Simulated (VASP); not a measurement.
# Timings for ScMo7S16: PBE and r²SCAN

The system is a supercell of composition ScMo7S16. A run at the r²SCAN level (24 atoms, 4×4×2 k mesh) took 6.9 min in VASP, on one NVIDIA H100 GPU and 4 MPI ranks on an AMD EPYC 7R13 (Zen 3).

Cell: 24 atoms, edges of 6.338, 6.338 and 12.324 Å, angles of 90°, 90° and 120°, 17.86 Å³ per atom. Single points with forces, stress, populations and field gradients, run with VASP 6.6.1. Settings: a 4×4×2 k mesh; spin-polarised.

| Method | Basis | Gap (eV) | Pressure (GPa) | Largest force (eV/Å) | Net moment (μB) | Wall time | Hardware | Notes |
| --- | --- | --- | --- | --- | --- | --- | --- | --- |
| PBE+U | PAW (Mo_sv, S, Sc_sv), 400 eV | 0.06 | 8.9 | 0.735 | 2.95 | 5.2 min | 4 MPI ranks, AMD EPYC 9R14 (Zen 4) | U = 6 eV on Mo |
| r²SCAN | PAW (Mo_sv, S, Sc_sv), 440 eV | none | 3.7 | 0.216 | 0.19 | 6.9 min | 1 × NVIDIA H100 + 4 MPI ranks, AMD EPYC 7R13 (Zen 3) |  |

No cost ratio is given, since the runs differ in hardware and settings. The time of r²SCAN includes a first step with PBE, which took 4.1 min. A busy host probably lengthened the run of r²SCAN.

Each step of the r²SCAN run was launched with `mpirun -np 4 vasp_std > vasp.out`.

Each time is the wall time of a single run on a host shared with other jobs, which makes it rough. Other jobs may have used the GPU too. Gaps lie between the cell's highest filled and lowest empty level on the k mesh. The results hold for the settings shown, and need not be converged.
